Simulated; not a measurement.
# CH3F3GeSi: results and run times by method

CH3F3GeSi has 9 atoms, and is taken here as neutral and with spin multiplicity 1. A run at the CCSD(T)/def2-SVP level (121 basis functions) finished in 15 s, on 2 threads of an Intel Xeon 6975P-C (Granite Rapids). Every run below took under a minute.

Neighbour distances include: Ge–C 2.05 Å, Si–F 1.61 to 1.63 Å, Si–C 1.83 Å, Ge–H 1.60 Å. Single points, computed with an electronic-structure code. Each one ran with 2 threads of an Intel Xeon 6975P-C (Granite Rapids).
- PBE0 (def2-SVPD, 175 functions; also forces): 6.0 s; energy −2704.79774 hartree, HOMO–LUMO gap 4.23 eV, dipole 2.68 D
- MP2 (def2-TZVPP, 256 functions; 18 frozen orbitals): 6.9 s; energy −2703.85305 hartree, correlation energy −1.26524 hartree
- CCSD(T) (def2-SVP, 121 functions; 18 frozen orbitals): 15 s; energy −2702.81840 hartree, correlation energy −1.04294 hartree

No ratio to PBE0/def2-SVPD is drawn for MP2/def2-TZVPP or CCSD(T)/def2-SVP, since the runs differ in settings.

Another geometry was used too. Neighbour distances include: Ge–C 2.06 Å, Si–F 1.59 to 1.60 Å, Si–C 1.86 Å, Ge–H 1.62 Å. Single point, computed with an electronic-structure code. Settings: def2-SVP (121 functions); no search from other starts. r²SCAN-D4 took 1.6 s on 2 threads of an Intel Xeon 6975P-C (Granite Rapids). Result: energy −2705.30299 hartree, HOMO–LUMO gap 2.69 eV.

The CCSD(T)/def2-SVP run was launched with `dft run input.yaml --threads 2 --pin off --max-ram 4350MiB --events-out events.jsonl --progress --plain --runs-dir runs`.

Times are wall-clock times, each measured once on a host shared with other jobs, which makes it rough. The program was a development build of December 2026, and later builds may differ in speed. Unless noted, its times include a search for a lower state from other starts. The results hold for the settings shown, and need not be converged.
